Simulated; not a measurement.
# Timings for CH3BN: PBE, CCSD(T) and more

CH3BN (SMILES [BH]C=N) has 6 atoms, and is taken here as neutral and with spin multiplicity 2. A run at the CCSD(T)/def2-TZVPP level (135 basis functions) took 20 s, on 2 threads of an Intel Xeon Platinum 8375C (Ice Lake). Every run below took under a minute.

Neighbour distances include: C–N 1.31 Å, B–C 1.44 Å, N–H 1.02 Å, C–H 1.12 Å. Single points, computed with an electronic-structure code. Settings: def2-TZVPP (135 functions); unrestricted. Each run used 2 threads of an Intel Xeon Platinum 8375C (Ice Lake).

| Method | Energy (hartree) | Correlation energy (hartree) | Wall time | Notes |
| --- | --- | --- | --- | --- |
| PBE-D4 | −119.27766 | – | 2.0 s |  |
| r²SCAN-D4 | −119.36404 | – | 3.1 s |  |
| B3LYP-D4 | −119.44937 | – | 1.9 s |  |
| PBE0-D4 | −119.28578 | – | 1.9 s |  |
| ωB97M-V | −119.37846 | – | 5.0 s |  |
| CCSD(T) | −119.16366 | −0.47410 | 20 s | 3 frozen orbitals |

No ratio to PBE-D4 is drawn for the higher levels, because of different settings or searches for a lower state. ⟨S²⟩ of the unrestricted determinant reaches 0.91, against 0.75 for a pure spin state.

The CCSD(T) run was launched with `dft run in.yaml --threads 2 --pin off --events-out ev --progress --plain --max-ram 4352MiB`.

Times are wall-clock times, each measured once on a shared host, where other jobs can slow it. The times of the program are those of a development build of December 2026. Unless noted, its times include a search for a lower state from other starts. The results hold for the settings shown, and need not be converged.
